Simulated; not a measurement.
# The cost of calculations on CH4ClFO2Si

CH4ClFO2Si (SMILES CO[Si](O)(F)Cl) has 10 atoms, and is taken here as neutral and with spin multiplicity 1. A run at the CCSD(T)/def2-TZVPP level (264 basis functions) needed 4.7 min, on 4 threads of an Arm Neoverse V1.

Neighbour distances include: Si–Cl 2.02 Å, Si–F 1.59 Å, Si–O 1.60 to 1.62 Å, C–O 1.42 Å. Single points, computed with an electronic-structure code. Each run used 4 threads of an Arm Neoverse V1.

| Method | Basis | Energy (hartree) | Correlation energy (hartree) | HOMO–LUMO gap (eV) | Dipole (D) | Wall time | Notes |
| --- | --- | --- | --- | --- | --- | --- | --- |
| BLYP-D4 | def2-TZVPP (264 functions) | −1040.83161 | – | 6.78 | – | 2.6 s |  |
| revPBE-D4 | def2-TZVPP (264 functions) | −1040.64374 | – | 6.95 | – | 2.3 s |  |
| B97M-V | def2-TZVPP (264 functions) | −1040.60133 | – | 7.69 | – | 11 s |  |
| r²SCAN-D4 | def2-TZVPP (264 functions) | −1040.68601 | – | 7.90 | 1.94 | 6.0 s | also forces |
| HSE06-D4 | def2-TZVPP (264 functions) | −1040.27634 | – | 8.69 | – | 3.9 s |  |
| PBE0-D4 | def2-TZVPP (264 functions) | −1040.30385 | – | 9.47 | – | 3.6 s |  |
| ωB97X-V | def2-TZVPP (264 functions) | −1040.66470 | – | 13.94 | – | 9.5 s |  |
| PBE-QIDH | def2-TZVPP (264 functions) | −1040.10006 | – | – | – | 6.5 s | 14 frozen orbitals |
| MP2 | def2-QZVPP (488 functions) | −1039.52077 | −1.29896 | – | – | 24 s | 14 frozen orbitals |
| RPA@PBE | def2-TZVPP (264 functions) | −1039.97554 | −1.86394 | – | – | 6.5 s | 14 frozen orbitals |
| CCSD(T) | def2-TZVPP (264 functions) | −1039.45690 | −1.27182 | – | – | 4.7 min | 14 frozen orbitals |

At the same numerical settings on the same kind of machine, PBE-QIDH/def2-TZVPP took about 2.5 times as long as BLYP-D4/def2-TZVPP, RPA@PBE/def2-TZVPP about 2.5 times and CCSD(T)/def2-TZVPP about 110 times. No ratio to BLYP-D4/def2-TZVPP is drawn for r²SCAN-D4/def2-TZVPP or MP2/def2-QZVPP, since the runs differ in settings.

The CCSD(T)/def2-TZVPP run was launched with `dft run in.yaml --threads 4 --pin off --events-out ev --progress --plain --max-ram 10444MiB`.

Times are wall-clock times, each measured once on a host shared with other jobs, which makes it rough. The times of the program are those of a development build of December 2026. Unless noted, its times include a search for a lower state from other starts. Results belong to these settings; their convergence is not shown here.
